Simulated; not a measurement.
# Timings for C2H6B4: PBE, PBE0 and more

C2H6B4 has 12 atoms, and is taken here with a charge of −1 and with spin multiplicity 2. A run at the PBE0-D4/def2-TZVPD level (276 basis functions) finished in 30 s, on 4 threads of an Arm Neoverse V2.

Neighbour distances: B–C 1.63 Å, B–B 1.72 Å, C–H 1.10 Å, B–H 1.20 Å. Single points, computed with an electronic-structure code. Settings: def2-TZVPD (276 functions); unrestricted; no search from other starts. Hardware for each run: 4 threads of an Arm Neoverse V2.

| Method | Energy (hartree) | Wall time | Notes |
| --- | --- | --- | --- |
| PBE-D4 | −179.01327 | 21 s | started from an earlier run |
| PBE0-D4 | −179.04839 | 30 s |  |
| ωB97M-V | −179.16773 | 54 s | started from an earlier run |

No ratio to PBE-D4 is drawn for PBE0-D4 or ωB97M-V, because of different settings or a start from an earlier run. The highest filled level lies above zero in at least one run, where the extra charge is then held only by the finite basis.

The PBE0-D4 run was launched with `dft run in.yaml --threads 4 --pin off --events-out ev --progress --plain --max-ram 8704MiB`.

Each time is the wall time of a single run on a host shared with other jobs, which makes it rough. The times of the program are those of a development build of December 2026. The results hold for the settings shown, and need not be converged.
